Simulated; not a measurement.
# CH9GaN2: results and run times by method

CH9GaN2 (SMILES C[NH+](N)[GaH3-]) has 13 atoms, and is taken here as neutral and with spin multiplicity 1. A run at the r²SCAN-D4/def2-SVP level (119 basis functions) needed 5.1 s, on 2 threads of an AMD EPYC (Zen 3).

Neighbour distances include: Ga–N 2.10 Å, N–N 1.45 Å, C–N 1.46 Å, Ga–H 1.54 to 1.55 Å. Single points, run with an electronic-structure code. Hardware for each run: 2 threads of an AMD EPYC (Zen 3).

| Method | Basis | Energy (hartree) | Wall time | Notes |
| --- | --- | --- | --- | --- |
| r²SCAN-D4 | def2-SVP (119 functions) | −2077.37315 | 5.1 s | no search from other starts |
| HF | STO-3G (42 functions) | −2050.97865 | 1.3 s |  |

No cost ratio is given, since the runs differ in settings.

The r²SCAN-D4/def2-SVP run was launched with `dft run input.yaml --threads 2 --pin off --max-ram 4350MiB --events-out events.jsonl --progress --plain --runs-dir runs`.

Times are wall-clock times, each measured once on a host shared with other jobs, which makes it rough. The program was a development build of December 2026, and later builds may differ in speed. Unless noted, its times include a search for a lower state from other starts. Results belong to these settings; their convergence is not shown here.
